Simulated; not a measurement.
# Timings for BSiH4SF: r²SCAN and PBE0

BSiH4SF (SMILES BS[SiH2]F) has 8 atoms, and is taken here as neutral and with spin multiplicity 3, which need not be its ground state. A run at the PBE0/def2-TZVPD level (202 basis functions) finished in 41 s, on 2 threads of an Intel Xeon at 2.5 GHz (Skylake/Cascade Lake). Every run below took under a minute.

Neighbour distances include: Si–S 2.16 Å, Si–F 1.61 Å, B–S 1.80 Å, Si–H 1.48 Å. Single point, run with an electronic-structure code. Settings: def2-TZVPD (202 functions); unrestricted. PBE0 took 41 s on 2 threads of an Intel Xeon at 2.5 GHz (Skylake/Cascade Lake). Result: energy −814.38355 hartree.

Another geometry was used too. Neighbour distances include: Si–S 2.16 Å, Si–F 1.61 Å, B–S 1.76 Å, Si–H 1.44 to 1.45 Å. Single point, run with an electronic-structure code. Settings: def2-SVP (84 functions); unrestricted; no search from other starts. r²SCAN-D4 took 4.2 s on 2 threads of an Intel Xeon at 2.5 GHz (Skylake/Cascade Lake). Result: energy −814.26315 hartree.

The PBE0/def2-TZVPD run was launched with `dft run input.yaml --threads 2 --pin off --max-ram 4350MiB --events-out events.jsonl --progress --plain --runs-dir runs`.

Each time is the wall time of a single run on a shared host, where other jobs can slow it. The times of the program are those of a development build of December 2026. Unless noted, its times include a search for a lower state from other starts. Results belong to these settings; their convergence is not shown here.
